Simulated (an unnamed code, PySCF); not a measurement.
How long does CCSD(T) take for C4H3F3N2?

C4H3F3N2 (SMILES FC(F)(F)c1ccn[nH]1) has 12 atoms, and is taken here as neutral and with spin multiplicity 1. A run at the CCSD(T)/def2-SVP level (141 basis functions) finished in 2.0 min in the unnamed code, on 2 threads of an Intel Xeon at 2.5 GHz (Skylake/Cascade Lake).

Neighbour distances include: C–F 1.34 Å, N–N 1.32 Å, C–N 1.32 to 1.36 Å, C–C 1.38 to 1.49 Å. TDDFT calculations with polarisability, computed with PySCF 2.14.0 (with in-house routines). Settings: density fitting. Each one ran with 1 thread of an Intel Xeon Platinum 8259CL (Cascade Lake).

Method  Basis                      Lowest singlet excitation (eV)  HOMO–LUMO gap (eV)  Notes
PW91    IGLO-II (216 functions)    6.00                            5.38                1 singlet and 2 triplets; Tamm–Dancoff
PBE0    def2-SVPD (213 functions)  6.53                            7.44                6 singlets and 2 triplets; also fields on a grid

Another geometry was used too. Neighbour distances include: C–F 1.34 to 1.35 Å, N–N 1.33 Å, C–N 1.33 to 1.36 Å, C–C 1.38 to 1.49 Å. Single points, computed with the unnamed code. Each run used 2 threads of an Intel Xeon at 2.5 GHz (Skylake/Cascade Lake).

Method   Basis                       Energy (hartree)  Correlation energy (hartree)  Wall time  Notes
MP2      def2-TZVPP (321 functions)  −562.41481        −1.77346                      39 s       9 frozen orbitals
CCSD(T)  def2-SVP (141 functions)    −561.43868        −1.46777                      2.0 min    9 frozen orbitals

No cost ratio is given, since the runs differ in settings.

Another geometry was used too. Neighbour distances include: C–F 1.34 to 1.35 Å, N–N 1.32 Å, C–N 1.32 to 1.36 Å, C–C 1.38 to 1.49 Å. Single point, run with the unnamed code. Settings: def2-SVP (141 functions); no search from other starts. r²SCAN-D4 took 9.7 s on 2 threads of an Intel Xeon at 2.5 GHz (Skylake/Cascade Lake). Result: energy −562.56131 hartree, HOMO–LUMO gap 5.78 eV.

The CCSD(T)/def2-SVP run was launched with:
    dft run input.yaml --threads 2 --pin off --max-ram 5220MiB --events-out events.jsonl --progress --plain --runs-dir runs

Each time is the wall time of a single run on a shared host, where other jobs can slow it. The times of the unnamed code are those of a development build of December 2026. Unless noted, its times include a search for a lower state from other starts. Results belong to these settings; their convergence is not shown here.
